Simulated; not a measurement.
# MoSCl2F2: results and run times by method

MoSCl2F2 (SMILES [F][Mo]([F])(=[S])([Cl])[Cl]) has 6 atoms, and is taken here as neutral and with spin multiplicity 3, which need not be its ground state. A run at the CCSD(T)/def2-SVP level (113 basis functions) needed 1.8 min, on 2 threads of an Intel Xeon Platinum 8488C (Sapphire Rapids). Every run below took under five minutes.

Neighbour distances: Mo–Cl 2.25 to 2.34 Å, Mo–S 2.23 Å, Mo–F 1.81 to 1.86 Å. Single points, run with an electronic-structure code. Settings: unrestricted; core potential. Each run used 2 threads of an Intel Xeon Platinum 8488C (Sapphire Rapids).

| Method | Basis | Energy (hartree) | Correlation energy (hartree) | Wall time | Notes |
| --- | --- | --- | --- | --- | --- |
| MP2 | def2-TZVPP (244 functions) | −1584.76237 | −1.57437 | 2.0 min | 17 frozen orbitals |
| CCSD(T) | def2-SVP (113 functions) | −1583.62581 | −1.18357 | 1.8 min | 17 frozen orbitals |

No cost ratio is given, since the runs differ in settings.

Another geometry was used too. Neighbour distances: Mo–Cl 2.28 Å, Mo–S 2.06 Å, Mo–F 1.84 Å. Single point, computed with an electronic-structure code. Settings: def2-TZVPD (258 functions); unrestricted; core potential. PBE0 took 92 s on 2 threads of an Intel Xeon Platinum 8488C (Sapphire Rapids). Result: energy −1586.09866 hartree.

Another geometry was used too. Neighbour distances: Mo–Cl 2.12 to 2.20 Å, Mo–S 2.45 Å, Mo–F 1.78 to 1.91 Å. Single point, run with an electronic-structure code. Settings: def2-SVP (113 functions); unrestricted; no search from other starts; core potential. r²SCAN-D4 took 11 s on 2 threads of an Intel Xeon Platinum 8488C (Sapphire Rapids). Result: energy −1585.89673 hartree.

The CCSD(T)/def2-SVP run was launched with `dft run input.yaml --threads 2 --pin off --max-ram 5220MiB --events-out events.jsonl --progress --plain --runs-dir runs`.

Times are wall-clock times, each measured once on a shared host, where other jobs can slow it. The program was a development build of December 2026, and later builds may differ in speed. Unless noted, its times include a search for a lower state from other starts. The results hold for the settings shown, and need not be converged.
